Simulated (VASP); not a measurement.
# MnZn: results and run times by method

The system is a crystal of composition MnZn. A relaxation of cell and atoms at the r²SCAN level (2 atoms, 11×11×6 k mesh) took 20 min in VASP, with 1 MPI rank on an AMD EPYC (Zen 5).

Starting cell: 2 atoms, space group P-6m2, edges of 2.641, 2.641 and 4.401 Å, angles of 90°, 90° and 120°, 13.30 Å³ per atom. Relaxations of cell and atoms, computed with VASP 6.6.1. Further output: populations. Settings: spin-polarised.
- LDA (plane waves to 500 eV with PAW (Mn_pv, Zn); 10×10×5 mesh): 5.1 min with 1 MPI rank on an Intel Xeon; relaxed volume 11.43 Å³/atom, no gap, net moment 0.72 μB
- MS2 (plane waves to 600 eV with PAW (Mn_pv, Zn); 8×8×5 mesh): 10 min with 1 MPI rank on an Intel Xeon Platinum 8488C (Sapphire Rapids); relaxed volume 12.20 Å³/atom, no gap, net moment 1.19 μB
- r²SCAN (plane waves to 550 eV with PAW (Mn_pv, Zn); 11×11×6 mesh): 20 min with 1 MPI rank on an AMD EPYC (Zen 5); relaxed volume 14.86 Å³/atom, no gap, net moment 3.85 μB

No ratio to LDA is drawn for MS2 or r²SCAN, since the runs differ in hardware and settings. The time of r²SCAN includes a first relaxation with PBE, which took 2.4 min.

Each step of the r²SCAN run was launched with `mpirun -np 1 vasp_std > vasp.out`.

Times are wall-clock times, each measured once on a shared host, where other jobs can slow it. Results belong to these settings; their convergence is not shown here.
